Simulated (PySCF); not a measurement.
# The cost of calculations on C8H8

C8H8 (SMILES C#CC#CC1CCC1) has 16 atoms, and is taken here as neutral and with spin multiplicity 1. A TDDFT calculation at the PBE0/def2-SVPD level (224 basis functions) took 38 s in PySCF, on 1 thread of an AMD EPYC 7R43 (Zen 3). Every run below took under a minute.

Neighbour distances: C–C 1.20 to 1.55 Å, C–H 1.05 to 1.09 Å. TDDFT calculation with polarisability, run with PySCF 2.14.0 (with in-house routines). Settings: def2-SVPD (224 functions); density fitting. PBE0 (6 singlets and 2 triplets) took 38 s on 1 thread of an AMD EPYC 7R43 (Zen 3). Result: lowest singlet excitation 4.70 eV, HOMO–LUMO gap 6.55 eV.

Neighbour distances: C–C 1.20 to 1.55 Å, C–H 1.05 to 1.09 Å. NMR calculation with field gradients and a triplet excitation, run with PySCF 2.14.0 (with in-house routines). Settings: cc-pVDZ (152 functions); density fitting. OLYP took 25 s on 1 thread of an Arm Neoverse V2. Result: mean C shielding 147.9 ppm, mean H shielding 29.57 ppm, HOMO–LUMO gap 4.64 eV.

Times are wall-clock times, each measured once on a shared host, where other jobs can slow it. Results belong to these settings; their convergence is not shown here.
